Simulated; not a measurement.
# CH3AlFO: results and run times by method

CH3AlFO has 7 atoms, and is taken here with a charge of −1 and with spin multiplicity 1. A geometry optimisation at the r²SCAN/6-31G level (46 basis functions) took 38 s, on 1 thread of an Arm Neoverse V1. Every run below took under a minute.

Neighbour distances at the start: Al–F 1.73 Å, Al–O 1.59 Å, Al–C 2.07 Å, C–H 1.09 to 1.10 Å. Geometry optimisations, computed with an electronic-structure code. Settings: unrestricted. Hardware for each run: 1 thread of an Arm Neoverse V1.

| Method | Basis | Energy (hartree) | Wall time |
| --- | --- | --- | --- |
| r²SCAN | 6-31G (46 functions) | −457.32803 | 38 s |
| HF | def2-SVP (75 functions) | −455.68818 | 12 s |

No ratio is drawn from the two times, since the runs differ in settings.

The r²SCAN/6-31G run was launched with `dft run input.yaml --threads 1 --pin off --max-ram 2048MiB --backend cpu --events-out ev --progress --plain --runs-dir out`.

Each time is the wall time of a single run on a shared host, where other jobs can slow it. The program was a development build of December 2026, and later builds may differ in speed. Unless noted, its times include a search for a lower state from other starts. The results hold for the settings shown, and need not be converged.
